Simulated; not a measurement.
# CH5AlGe at 6 levels of theory: results, times and hardware

CH5AlGe (SMILES [CH2]1[AlH][GeH2]1) has 8 atoms, and is taken here as neutral and with spin multiplicity 1. A run at the CCSD(T)/def2-TZVPP level (191 basis functions) finished in 44 s, on 2 threads of an Intel Xeon Platinum 8259CL (Cascade Lake).

Neighbour distances include: Al–Ge 2.37 Å, Ge–C 2.05 Å, Al–C 1.94 Å, Ge–H 1.54 Å. Single points, computed with an electronic-structure code. Settings: def2-TZVPP (191 functions). Each one ran with 2 threads of an Intel Xeon Platinum 8259CL (Cascade Lake).
- PBE-D4: 7.5 s; energy −2360.00052 hartree
- r²SCAN-D4: 14 s; energy −2360.44746 hartree
- B3LYP-D4: 3.8 s; energy −2360.59096 hartree
- PBE0-D4: 5.0 s; energy −2360.08489 hartree, HOMO–LUMO gap 4.23 eV
- ωB97M-V: 12 s; energy −2360.34173 hartree
- CCSD(T) (15 frozen orbitals): 44 s; energy −2358.58087 hartree, correlation energy −0.56148 hartree

With matching settings and hardware, r²SCAN-D4 took about 1.9 times as long as PBE-D4, ωB97M-V about 1.5 times and CCSD(T) about 5.8 times.

The CCSD(T) run was launched with `dft run in.yaml --threads 2 --pin off --events-out ev --progress --plain --max-ram 4352MiB`.

Times are wall-clock times, each measured once on a shared host, where other jobs can slow it. The program was a development build of December 2026, and later builds may differ in speed. Unless noted, its times include a search for a lower state from other starts. Results belong to these settings; their convergence is not shown here.
